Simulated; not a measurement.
# How long does r²SCAN take for CH5Ge2N?

CH5Ge2N (SMILES C[N]=[Ge]=[GeH2]) has 9 atoms, and is taken here as neutral and with spin multiplicity 1. A run at the r²SCAN-D4/def2-SVP level (117 basis functions) finished in 3.6 s, on 2 threads of an Intel Xeon at 2.5 GHz (Skylake/Cascade Lake). Every run below took under ten seconds.

Neighbour distances include: Ge–Ge 2.58 Å, Ge–N 1.64 Å, C–N 1.42 Å, Ge–H 1.61 Å. Single points, run with an electronic-structure code. Each one ran with 2 threads of an Intel Xeon at 2.5 GHz (Skylake/Cascade Lake).
- r²SCAN-D4 (def2-SVP, 117 functions; no search from other starts): 3.6 s; energy −4249.14779 hartree, HOMO–LUMO gap 2.32 eV
- HF (STO-3G, 51 functions): 1.0 s; energy −4197.45066 hartree

No cost ratio is given, since the runs differ in settings.

The r²SCAN-D4/def2-SVP run was launched with `dft run input.yaml --threads 2 --pin off --max-ram 4350MiB --events-out events.jsonl --progress --plain --runs-dir runs`.

Times are wall-clock times, each measured once on a shared host, where other jobs can slow it. The times of the program are those of a development build of December 2026. Unless noted, its times include a search for a lower state from other starts. The results hold for the settings shown, and need not be converged.
